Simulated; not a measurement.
# SnH4F at 2 levels of theory: results, times and hardware

SnH4F has 6 atoms, and is taken here as neutral and with spin multiplicity 2. A geometry optimisation at the PBE0-D4/def2-SVP level (60 basis functions) took 13 s, on 1 thread of an Arm Neoverse V1.

Neighbour distances at the start: Sn–H 1.71 Å, F–H 0.92 Å. No bond of normal length joins SnH3 and HF, which come within 2.94 Å. Geometry optimisation, computed with an electronic-structure code. Settings: def2-SVP (60 functions); unrestricted; core potential. PBE0-D4 took 13 s on 1 thread of an Arm Neoverse V1. Result: energy −316.29474 hartree, dipole 2.44 D.

Neighbour distances at the start: Sn–H 1.73 Å, F–H 0.93 Å. No bond of normal length joins SnH3 and HF, which come within 2.94 Å. Geometry optimisation, computed with an electronic-structure code. Settings: def2-SVP (60 functions); unrestricted; core potential. PBE took 73 s on 1 thread of an Arm Neoverse V1. Result: energy −316.27783 hartree, dipole 1.45 D.

The PBE0-D4 run was launched with `dft run input.yaml --threads 1 --pin off --max-ram 2048MiB --backend cpu --events-out ev --progress --plain --runs-dir out`.

Times are wall-clock times, each measured once on a shared host, where other jobs can slow it. The program was a development build of December 2026, and later builds may differ in speed. Unless noted, its times include a search for a lower state from other starts. Results belong to these settings; their convergence is not shown here.
